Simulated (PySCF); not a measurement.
[The picture that belongs here is missing.]

*B₃H₆N₃, SMILES `B1NBNBN1`. Deformation density (molecule less spherical free atoms at the same positions), surfaces at ±0.1 e/Å³; light blue: gain, orange: loss.*

PySCF calculation, B3LYP/def2-SVP, gas phase; geometry: GFN2-xTB.

Cartesian coordinates (Å):

```
B1       1.3861   -0.3849    0.0000
N2       0.3488   -1.3501    0.0000
B3      -1.0264   -1.0079    0.0000
N4      -1.3436    0.3730    0.0000
B5      -0.3597    1.3928    0.0000
N6       0.9949    0.9771    0.0000
H7       2.5185   -0.6993    0.0000
H8       0.6010   -2.3265    0.0000
H9      -1.8648   -1.8314    0.0000
H10     -2.3153    0.6428    0.0000
H11     -0.6536    2.5307    0.0000
H12      1.7143    1.6837    0.0000
```

**Which bonds collect the most charge, and which the least?**

N4–H10, N6–H12 and N2–H8: +0.80 e/Å³ at the bond critical point (bond length 1.01 Å, Mayer order 0.9). B1–H7, B3–H9 and B5–H11: +0.43 e/Å³ at the bond critical point (bond length 1.18 Å, Mayer order 0.9). B3–N4, B1–N2, B5–N6 and N4–B5 and 2 more like them: +0.38 e/Å³ at the bond critical point (bond length 1.42 Å, Mayer order 1.3). In all, 2.8 electrons are displaced relative to the promolecule.

Command: `OMP_NUM_THREADS=1 python input.py`. 12 s on 1 thread of Intel(R) Xeon(R) Processor @ 2.30GHz, on a shared host, peak memory 0.49 GiB
